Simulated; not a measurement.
# Timings for C5H6BF3: r²SCAN and PBE0

C5H6BF3 (SMILES FB(F)C1=CCC(F)C1) has 15 atoms, and is taken here as neutral and with spin multiplicity 3, which need not be its ground state. A run at the PBE0/def2-SVPD level (237 basis functions) took 9.6 s, on 4 threads of an Arm Neoverse V1. Every run below took under ten seconds.

Neighbour distances include: C–F 1.39 Å, B–F 1.33 Å, C–C 1.35 to 1.53 Å, B–C 1.54 Å. Single point, computed with an electronic-structure code. Settings: def2-SVPD (237 functions); unrestricted. PBE0 took 9.6 s on 4 threads of an Arm Neoverse V1. Result: energy −517.60691 hartree.

Another geometry was used too. Neighbour distances include: C–F 1.38 Å, B–F 1.32 Å, C–C 1.34 to 1.54 Å, B–C 1.54 Å. Single point, run with an electronic-structure code. Settings: def2-SVP (156 functions); unrestricted; no search from other starts. r²SCAN-D4 took 4.8 s on 4 threads of an Arm Neoverse V1. Result: energy −517.85830 hartree.

The PBE0/def2-SVPD run was launched with `dft run input.yaml --threads 4 --pin off --max-ram 7830MiB --events-out events.jsonl --progress --plain --runs-dir runs`.

Times are wall-clock times, each measured once on a shared host, where other jobs can slow it. The program was a development build of December 2026, and later builds may differ in speed. Unless noted, its times include a search for a lower state from other starts. Results belong to these settings; their convergence is not shown here.
